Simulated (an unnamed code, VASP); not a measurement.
# The cost of calculations on Sc6CoTe2

The system is a crystal of composition Sc6CoTe2. A run at the r²SCAN level (9 atoms, 5×5×9 k mesh) finished in 45 min in VASP, with 1 MPI rank on an AMD EPYC (Zen 5).

Starting cell: 9 atoms, space group P-62m, edges of 7.729, 7.729 and 3.785 Å, angles of 90°, 90° and 120°, 21.76 Å³ per atom. Relaxation of cell and atoms, computed with the unnamed code. Settings: plane waves to 420 eV with PAW; a 6×6×10 k mesh; no spin polarisation; PBE-D3(BJ). Result: relaxed volume 20.70 Å³/atom, no gap.

Another cell: 9 atoms, space group P-62m, edges of 7.672, 7.672 and 3.887 Å, angles of 90°, 90° and 120°, 22.01 Å³ per atom. Single point with forces, stress and fields on a grid, run with VASP 6.6.1. Settings: plane waves to 660 eV with PAW (Co, Sc_sv, Te); a 5×5×9 k mesh; no spin polarisation. r²SCAN took 45 min with 1 MPI rank on an AMD EPYC (Zen 5). Result: no gap, pressure −1.3 GPa, largest force 0.480 eV/Å.

The time of r²SCAN includes a first step with PBE, which took 13 min.

Each step of the r²SCAN run was launched with `mpirun -np 1 vasp_std > vasp.out`.

Times are wall-clock times, each measured once on a shared host, where other jobs can slow it. Results belong to these settings; their convergence is not shown here.
